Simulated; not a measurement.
# Timings for Li2ZrZnS3: PBE and r²SCAN

The system is a crystal of composition Li2ZrZnS3. A run at the r²SCAN level (7 atoms, 10×6×8 k mesh) needed 2.7 min, on 1 thread of an Intel Xeon Platinum 8259CL (Cascade Lake).

Starting cell: 7 atoms, space group Pm, edges of 3.508, 7.152 and 5.002 Å, angles of 90°, 95.6° and 90°, 17.84 Å³ per atom. Relaxation of cell and atoms, run with an electronic-structure code. Settings: plane waves to 420 eV with PAW; a 3×2×3 k mesh; no spin polarisation. PBE took 87 s on 1 thread of an Intel Xeon Platinum 8259CL (Cascade Lake). Result: relaxed volume 21.62 Å³/atom, gap 1.01 eV.

Another cell: 7 atoms, space group Pmm2, edges of 3.691, 7.806 and 5.134 Å, angles of 90°, 21.13 Å³ per atom. Single point with forces and stress, run with an electronic-structure code. Settings: plane waves to 500 eV with PAW; a 10×6×8 k mesh; no spin polarisation. r²SCAN took 2.7 min on 1 thread of an Intel Xeon Platinum 8259CL (Cascade Lake). Result: gap 0.72 eV, pressure −0.4 GPa, largest force 0.067 eV/Å.

The r²SCAN run was launched with `dft run input.yaml --threads 1 --pin off --max-ram 2560MiB --backend cpu --events-out ev --progress --plain --runs-dir out`.

Each time is the wall time of a single run on a host shared with other jobs, which makes it rough. The program was a development build of December 2026, and later builds may differ in speed. Gaps are read on the k mesh, which can miss the band edges. The results hold for the settings shown, and need not be converged.
